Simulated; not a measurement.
# Mg2 at 16 levels of theory: results, times and hardware

Mg2 has 2 atoms, and is taken here with a charge of −1 and with spin multiplicity 2. A run at the full CI/aug-cc-pVDZ level (54 basis functions) needed 78 s, on 1 thread of an Arm Neoverse V2.

Neighbour distances: Mg–Mg 2.71 Å. Single points, computed with an electronic-structure code.

| Method | Basis | Energy (hartree) | Correlation energy (hartree) | Wall time | Hardware | Notes |
| --- | --- | --- | --- | --- | --- | --- |
| PBE | aug-cc-pVTZ (100 functions) | −399.90833 | – | 9.0 s | 1 thread, AMD EPYC 9B45 (Zen 5) | unrestricted |
| revPBE | aug-cc-pVTZ (100 functions) | −400.06742 | – | 11 s | 1 thread, AMD EPYC 9B45 (Zen 5) | unrestricted |
| B97M-V | aug-cc-pVTZ (100 functions) | −400.06097 | – | 44 s | 1 thread, AMD EPYC 9B45 (Zen 5) | unrestricted |
| r²SCAN | aug-cc-pVTZ (100 functions) | −400.09292 | – | 24 s | 1 thread, AMD EPYC 9B45 (Zen 5) | unrestricted |
| HF | aug-cc-pVTZ (100 functions) | −399.20399 | – | 6.5 s | 1 thread, AMD EPYC 9B45 (Zen 5) | unrestricted |
| B3LYP | aug-cc-pVTZ (100 functions) | −400.19344 | – | 11 s | 1 thread, AMD EPYC 9B45 (Zen 5) | unrestricted |
| PBE0 | aug-cc-pVTZ (100 functions) | −399.94148 | – | 14 s | 1 thread, AMD EPYC 9B45 (Zen 5) | unrestricted |
| ωB97M-V | aug-cc-pVTZ (100 functions) | −400.11974 | – | 56 s | 1 thread, AMD EPYC 9B45 (Zen 5) | unrestricted |
| B2PLYP | aug-cc-pVTZ (100 functions) | −399.91756 | – | 27 s | 1 thread, AMD EPYC 9B45 (Zen 5) | 10 frozen orbitals; unrestricted |
| MP2 | def2-mTZVP (28 functions) | −399.14097 | −0.02644 | 0.12 s | 1 thread, AMD EPYC 9B45 (Zen 5) | 10 frozen orbitals; unrestricted; also forces |
| RPA@PBE | aug-cc-pVTZ (100 functions) | −399.36112 | −0.17411 | 14 s | 1 thread, AMD EPYC 9B45 (Zen 5) | 10 frozen orbitals; unrestricted |
| CCSD(T) | aug-cc-pVTZ (100 functions) | −399.29438 | −0.09771 | 21 s | 1 thread, AMD EPYC 9B45 (Zen 5) | 10 frozen orbitals; restricted open-shell |
| CCSDT | aug-cc-pVDZ (54 functions) | −399.28038 | −0.09407 | 30 s | 1 thread, Arm Neoverse V2 | 10 frozen orbitals; restricted open-shell |
| CCSDT(Q) | aug-cc-pVTZ (100 functions) | −399.29635 | −0.09969 | 85 s | 1 thread, AMD EPYC 9B45 (Zen 5) | 10 frozen orbitals; restricted open-shell |
| CCSDTQ | 6-31G (26 functions) | −399.22010 | −0.07097 | 45 s | 1 thread, AMD EPYC 9B45 (Zen 5) | 10 frozen orbitals; restricted open-shell; also forces |
| full CI | aug-cc-pVDZ (54 functions) | −399.28086 | – | 78 s | 1 thread, Arm Neoverse V2 | 10 frozen orbitals; restricted open-shell |

No ratio to PBE/aug-cc-pVTZ is drawn for the higher levels, because of different hardware or settings or searches for a lower state. The highest filled level lies above zero in at least one run, where the extra charge is then held only by the finite basis. ⟨S²⟩ of the unrestricted determinant reaches 1.36, against 0.75 for a pure spin state. CCSDT(Q)/aug-cc-pVTZ lies 1.97 millihartree below CCSD(T)/aug-cc-pVTZ.

The full CI/aug-cc-pVDZ run was launched with `dft run in.yaml --threads 1 --pin off --events-out ev --progress --plain --max-ram 2393MiB`.

Times are wall-clock times, each measured once on a host shared with other jobs, which makes it rough. The program was a development build of December 2026, and later builds may differ in speed. Unless noted, its times include a search for a lower state from other starts. The results hold for the settings shown, and need not be converged.
